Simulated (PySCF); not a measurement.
How long does PBE0 take for C5H10BN?

C5H10BN (SMILES [BH3-][N+]#CCC(=C)C) has 17 atoms, and is taken here as neutral and with spin multiplicity 1. An NMR calculation at the PBE0/pcSseg-1 level (169 basis functions) needed 18 s in PySCF, on 1 thread of an Arm Neoverse V2. Every run below took under a minute.

Neighbour distances include: C–N 1.15 Å, B–N 1.47 Å, C–C 1.32 to 1.52 Å, C–H 1.08 to 1.10 Å. NMR calculations, run with PySCF 2.14.0 (with in-house routines). Settings: density fitting. Hardware for each run: 1 thread of an Arm Neoverse V2.

Method  Basis                     Mean C shielding (ppm)  Mean H shielding (ppm)  HOMO–LUMO gap (eV)  Wall time
PBE0    pcSseg-1 (169 functions)  99.6                    28.80                   6.75                18 s
ωB97X   6-31G* (118 functions)    119.6                   29.70                   11.39               17 s

No ratio is drawn from the two times, since the runs differ in settings.

Times are wall-clock times, each measured once on a host shared with other jobs, which makes it rough. Results belong to these settings; their convergence is not shown here.
